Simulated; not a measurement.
# How long does CCSD(T) take for Ga3H?

Ga3H has 4 atoms, and is taken here with a charge of +1 and with spin multiplicity 2. A run at the CCSD(T)/cc-pVDZ level (86 basis functions) needed 80 s, on 1 thread of an Intel Xeon Platinum 8175M (Skylake). Every run below took under five minutes.

Neighbour distances: Ga–Ga 2.56 Å. No bond of normal length joins Ga3 and H, which come within 1.92 Å. Single points, computed with an electronic-structure code. Settings: cc-pVDZ (86 functions). Each run used 1 thread of an Intel Xeon Platinum 8175M (Skylake).
- HF (unrestricted): 24 s; energy −5769.98054 hartree
- CCSD(T) (42 frozen orbitals; restricted open-shell; also forces): 80 s; energy −5770.17018 hartree, correlation energy −0.19519 hartree

No ratio is drawn from the two times, since the runs differ in settings.

The CCSD(T) run was launched with `dft run in.yaml --threads 1 --pin off --events-out ev --progress --plain --max-ram 2393MiB`.

Times are wall-clock times, each measured once on a host shared with other jobs, which makes it rough. The times of the program are those of a development build of December 2026. Unless noted, its times include a search for a lower state from other starts. Results belong to these settings; their convergence is not shown here.
